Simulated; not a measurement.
# C5H3BrClF: results and run times by method

C5H3BrClF (SMILES FC(Cl)=C1CC=C1Br) has 11 atoms, and is taken here as neutral and with spin multiplicity 1. A run at the CCSD(T)/def2-SVP level (149 basis functions) needed 49 s, on 4 threads of an Arm Neoverse V1.

Neighbour distances include: C–Br 1.87 Å, C–Cl 1.72 Å, C–F 1.32 Å, C–C 1.34 to 1.53 Å. Single points, run with an electronic-structure code. Each one ran with 4 threads of an Arm Neoverse V1.

| Method | Basis | Energy (hartree) | Correlation energy (hartree) | Wall time | Notes |
| --- | --- | --- | --- | --- | --- |
| MP2 | def2-TZVPP (318 functions) | −3323.96310 | −1.49702 | 12 s | 20 frozen orbitals |
| CCSD(T) | def2-SVP (149 functions) | −3322.93505 | −1.28201 | 49 s | 20 frozen orbitals |

No cost ratio is given, since the runs differ in settings.

Another geometry was used too. Neighbour distances include: C–Br 1.87 Å, C–Cl 1.72 Å, C–F 1.34 Å, C–C 1.32 to 1.52 Å. Single point, run with an electronic-structure code. Settings: def2-SVP (149 functions); no search from other starts. r²SCAN-D4 took 2.5 s on 4 threads of an Arm Neoverse V1. Result: energy −3325.58719 hartree.

The CCSD(T)/def2-SVP run was launched with `dft run input.yaml --threads 4 --pin off --max-ram 7830MiB --events-out events.jsonl --progress --plain --runs-dir runs`.

Times are wall-clock times, each measured once on a shared host, where other jobs can slow it. The times of the program are those of a development build of December 2026. Unless noted, its times include a search for a lower state from other starts. Results belong to these settings; their convergence is not shown here.
